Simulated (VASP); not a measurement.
# V2MnO5 at 2 levels of theory: results, times and hardware

The system is a supercell of composition V2MnO5. A run at the r²SCAN+U level (8 atoms, 6×4×3 k mesh) finished in 29 min in VASP, with 4 MPI ranks on an Intel Xeon Platinum 8488C (Sapphire Rapids).

Cell: 8 atoms, edges of 3.623, 4.990 and 6.725 Å, angles of 69°, 91.6° and 113.4°, 12.90 Å³ per atom. Single points with forces, stress and populations, computed with VASP 6.6.1. Settings: spin-polarised.

| Method | Basis | k mesh | Gap (eV) | Pressure (GPa) | Largest force (eV/Å) | Net moment (μB) | Wall time | Hardware | Notes |
| --- | --- | --- | --- | --- | --- | --- | --- | --- | --- |
| PBE+U | PAW (Mn_pv, O, V_sv), 520 eV | 6×4×3 shifted | 0.65 | 5.6 | 3.407 | 4.99 | 41 min | 1 MPI rank, Intel Xeon Platinum 8259CL (Cascade Lake) | U = 5.18 eV on Mn, 2.94 eV on V |
| r²SCAN+U | PAW (Mn_pv, O, V_sv), 580 eV | 6×4×3 | 1.63 | 5.8 | 3.396 | 5.00 | 29 min | 4 MPI ranks, Intel Xeon Platinum 8488C (Sapphire Rapids) | U = 2.48 eV on Mn, 6.14 eV on V |

No ratio is drawn from the two times, since the runs differ in hardware and settings. The forces show that the atoms are well away from equilibrium. The time of r²SCAN+U includes a first step with PBE, which took 4.0 min.

Each step of the r²SCAN+U run was launched with `mpirun -np 4 vasp_std > vasp.out`.

Times are wall-clock times, each measured once on a host shared with other jobs, which makes it rough. Gaps lie between the cell's highest filled and lowest empty level on the k mesh. Results belong to these settings; their convergence is not shown here.
